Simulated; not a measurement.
# How long does HSE06 take for Be2ZnTe3?

The system is a crystal of composition Be2ZnTe3. A run at the HSE06 level (6 atoms, 6×6×2 k mesh) took 16 min, on 4 threads of an Arm Neoverse N1.

Cell: 6 atoms, space group P3m1, edges of 4.126, 4.126 and 10.146 Å, angles of 90°, 90° and 120°, 24.93 Å³ per atom. Single points with forces and stress, computed with an electronic-structure code. Settings: plane waves to 420 eV with PAW; a 6×6×2 k mesh; no spin polarisation. Hardware for each run: 4 threads of an Arm Neoverse N1.
- PBE: 3.6 s; gap 1.87 eV, pressure 0.0 GPa, largest force 0.004 eV/Å
- HSE06 (also bands on a path, DOS, populations and fields on a grid): 16 min; gap 2.57 eV, pressure −0.9 GPa, largest force 0.023 eV/Å

No ratio is drawn from the two times, since the runs differ in settings. From PBE to HSE06 the gap goes from 1.87 to 2.57 eV.

The HSE06 run was launched with `dft run input.yaml --threads 4 --pin off --max-ram 8192MiB --backend cpu --events-out ev --progress --plain --runs-dir out`.

Times are wall-clock times, each measured once on a host shared with other jobs, which makes it rough. The times of the program are those of a development build of December 2026. Gaps are read on the k mesh, which can miss the band edges. The results hold for the settings shown, and need not be converged.
